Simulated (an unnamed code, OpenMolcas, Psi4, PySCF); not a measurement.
# CH6N at 20 levels of theory: results, times and hardware

CH6N has 8 atoms, and is taken here with a charge of +2 and with spin multiplicity 2. A run at the CCSD(T)/def2-TZVP level (98 basis functions) needed 1.8 min in the unnamed code, on 1 thread of an Arm Neoverse N1.

Neighbour distances: C–N 1.50 Å, N–H 1.02 Å, C–H 1.09 Å. Single points, computed with the unnamed code. Settings: unrestricted.

| Method | Basis | Energy (hartree) | Correlation energy (hartree) | Wall time | Hardware | Notes |
| --- | --- | --- | --- | --- | --- | --- |
| PBE | def2-TZVP (98 functions) | −95.37640 | – | 29 s | 1 thread, Arm Neoverse N1 |  |
| revPBE | def2-TZVP (98 functions) | −95.48038 | – | 30 s | 1 thread, Arm Neoverse N1 |  |
| r²SCAN | def2-TZVP (98 functions) | −95.44398 | – | 68 s | 1 thread, Arm Neoverse N1 |  |
| HF | def2-TZVP (98 functions) | −94.89081 | – | 13 s | 1 thread, Arm Neoverse N1 |  |
| B3LYP | def2-TZVP (98 functions) | −95.50475 | – | 43 s | 1 thread, Arm Neoverse N1 |  |
| HSE06 | def2-TZVP (98 functions) | −95.37964 | – | 43 s | 1 thread, Arm Neoverse N1 |  |
| ωB97M-V | def2-TZVP (98 functions) | −95.43539 | – | 5.8 min | 1 thread, Arm Neoverse N1 |  |
| PBE-QIDH | def2-TZVP (98 functions) | −95.35948 | – | 73 s | 1 thread, Arm Neoverse N1 | 2 frozen orbitals |
| MP2 | def2-TZVP (98 functions) | −95.23768 | −0.34687 | 14 s | 1 thread, Arm Neoverse N1 | 2 frozen orbitals |
| RPA@PBE | def2-TZVP (98 functions) | −95.48616 | −0.62478 | 48 s | 1 thread, Arm Neoverse N1 | 2 frozen orbitals |
| CCSD(T) | def2-TZVP (98 functions) | −95.28109 | −0.39028 | 1.8 min | 1 thread, Arm Neoverse N1 | 2 frozen orbitals |
| CCSDT | STO-3G (16 functions) | −93.85466 | −0.13675 | 1.5 s | 1 thread, Arm Neoverse V1 | 2 frozen orbitals |
| CCSDT(Q) | STO-3G (16 functions) | −93.85476 | −0.13685 | 1.8 s | 1 thread, Arm Neoverse V1 | 2 frozen orbitals |
| CCSDTQ | STO-3G (16 functions) | −93.85476 | −0.13686 | 70 s | 1 thread, Arm Neoverse V1 | 2 frozen orbitals |
| full CI | STO-3G (16 functions) | −93.85476 | – | 3.9 min | 1 thread, Arm Neoverse V1 | 2 frozen orbitals |

No ratio to PBE/def2-TZVP is drawn for the higher levels, because of different hardware or settings or searches for a lower state. MP2/def2-TZVP gives 89 % of the correlation energy of CCSD(T)/def2-TZVP. The T1 diagnostic reaches 0.051, so coupled cluster is less dependable here than usual.

The geometry is the same as above. Single points, computed with Psi4 1.11. Settings: def2-TZVP (98 functions); unrestricted.

| Method | Energy (hartree) | Correlation energy (hartree) | Hardware | Notes |
| --- | --- | --- | --- | --- |
| revPBE | −95.48038 | – | 1 thread, AMD EPYC (Zen 3) | also forces |
| r²SCAN | −95.44398 | – | 1 thread, Intel Xeon Platinum 8488C (Sapphire Rapids) |  |
| HF | −94.89038 | – | 1 thread, Intel Xeon Platinum 8259CL (Cascade Lake) | also forces |
| PBE0 | −95.38453 | – | 1 thread, Intel Xeon Platinum 8488C (Sapphire Rapids) |  |
| DSD-PBEP86 | −95.31194 | – | 1 thread, AMD EPYC 7R43 (Zen 3) | 2 frozen orbitals; density fitting for correlation |
| MP2 | −95.23777 | −0.34739 | 1 thread, Intel Xeon Platinum 8259CL (Cascade Lake) | 2 frozen orbitals |
| MP3 | −95.26408 | −0.37370 | 1 thread, AMD EPYC 7R43 (Zen 3) | 2 frozen orbitals |
| CCSD | −95.26891 | −0.37853 | 1 thread, Intel Xeon Platinum 8259CL (Cascade Lake) | 2 frozen orbitals |

MP2 gives 92 % of the correlation energy of CCSD.

The geometry is the same as above. Single points, computed with PySCF 2.14.0. Settings: def2-TZVP (98 functions); unrestricted. Each run used 1 thread of an Arm Neoverse V1.

| Method | Energy (hartree) | Correlation energy (hartree) | Notes |
| --- | --- | --- | --- |
| PBE | −95.37637 | – |  |
| r²SCAN | −95.44398 | – |  |
| B3LYP | −95.50426 | – |  |
| B2PLYP | −95.40491 | – | 2 frozen orbitals |
| CCSD(T) | −95.28113 | −0.39075 | 2 frozen orbitals |

The geometry is the same as above. Single points, computed with OpenMolcas 26.06. Settings: def2-TZVP (98 functions); unrestricted. Hardware for each run: 1 thread of an Intel Xeon Platinum 8375C (Ice Lake).

| Method | Energy (hartree) |
| --- | --- |
| PBE | −95.37640 |
| r²SCAN | −95.44398 |
| HF | −94.89081 |
| B3LYP | −95.50426 |

The CCSD(T)/def2-TZVP (unnamed code) run was launched with `dft run job.yaml --threads 1 --pin off --max-ram 3480MiB --events-out events.jsonl --progress --plain --runs-dir runs`.

Times are wall-clock times, each measured once on a shared host, where other jobs can slow it. The times of the unnamed code are those of a development build of December 2026. Unless noted, its times include a search for a lower state from other starts. Results belong to these settings; their convergence is not shown here.
